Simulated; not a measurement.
# Timings for C6H3BrS: r²SCAN, CCSD(T) and more

C6H3BrS (SMILES C#Cc1cscc1Br) has 11 atoms, and is taken here as neutral and with spin multiplicity 1. A run at the CCSD(T)/def2-SVP level (149 basis functions) took 34 s, on 4 threads of an Arm Neoverse V2. Every run below took under a minute.

Neighbour distances: C–Br 1.88 Å, C–S 1.72 to 1.73 Å, C–C 1.23 to 1.45 Å, C–H 1.08 to 1.10 Å. Single points, run with an electronic-structure code. Each run used 4 threads of an Arm Neoverse V2.

| Method | Basis | Energy (hartree) | Correlation energy (hartree) | HOMO–LUMO gap (eV) | Dipole (D) | Wall time | Notes |
| --- | --- | --- | --- | --- | --- | --- | --- |
| PBE0 | def2-SVPD (212 functions) | −3201.40771 | – | 5.63 | 1.22 | 5.7 s | also forces |
| MP2 | def2-TZVPP (318 functions) | −3200.28177 | −1.38150 | – | – | 12 s | 20 frozen orbitals |
| CCSD(T) | def2-SVP (149 functions) | −3199.40478 | −1.21529 | – | – | 34 s | 20 frozen orbitals |

No ratio to PBE0/def2-SVPD is drawn for MP2/def2-TZVPP or CCSD(T)/def2-SVP, since the runs differ in settings.

Another geometry was used too. Neighbour distances: C–Br 1.89 Å, C–S 1.72 Å, C–C 1.20 to 1.43 Å, C–H 1.05 to 1.07 Å. Single point, run with an electronic-structure code. Settings: def2-SVP (149 functions); no search from other starts. r²SCAN-D4 took 2.1 s on 4 threads of an Arm Neoverse V2. Result: energy −3201.93403 hartree.

The CCSD(T)/def2-SVP run was launched with `dft run input.yaml --threads 4 --pin off --max-ram 7830MiB --events-out events.jsonl --progress --plain --runs-dir runs`.

Times are wall-clock times, each measured once on a shared host, where other jobs can slow it. The program was a development build of December 2026, and later builds may differ in speed. Unless noted, its times include a search for a lower state from other starts. Results belong to these settings; their convergence is not shown here.
